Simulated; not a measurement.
# What B3LYP and B2PLYP cost for B2SiH6O

B2SiH6O has 10 atoms, and is taken here with a charge of +1 and with spin multiplicity 2. A run at the B2PLYP/6-31G level (52 basis functions) finished in 7.0 s, on 2 threads of an Arm Neoverse V2.

Neighbour distances include: Si–O 1.67 Å, B–Si 2.00 Å, B–O 1.34 Å, Si–H 1.49 Å. Single point with forces, computed with an electronic-structure code. Settings: 6-31G (52 functions); unrestricted. B2PLYP (8 frozen orbitals) took 7.0 s on 2 threads of an Arm Neoverse V2. Result: energy −417.23734 hartree.

Another geometry was used too. Neighbour distances include: Si–O 1.72 Å, B–Si 1.97 Å, B–O 1.33 Å, Si–H 1.44 to 1.61 Å. The geometry need not be a minimum. Single point, computed with an electronic-structure code. Settings: STO-3G (30 functions); unrestricted. B3LYP-D4 took 1.4 s on 2 threads of an Arm Neoverse V2. Result: energy −412.70237 hartree.

The B2PLYP/6-31G run was launched with `dft run in.yaml --threads 2 --pin off --events-out ev --progress --plain --max-ram 4352MiB`.

Each time is the wall time of a single run on a host shared with other jobs, which makes it rough. The program was a development build of December 2026, and later builds may differ in speed. Unless noted, its times include a search for a lower state from other starts. Results belong to these settings; their convergence is not shown here.
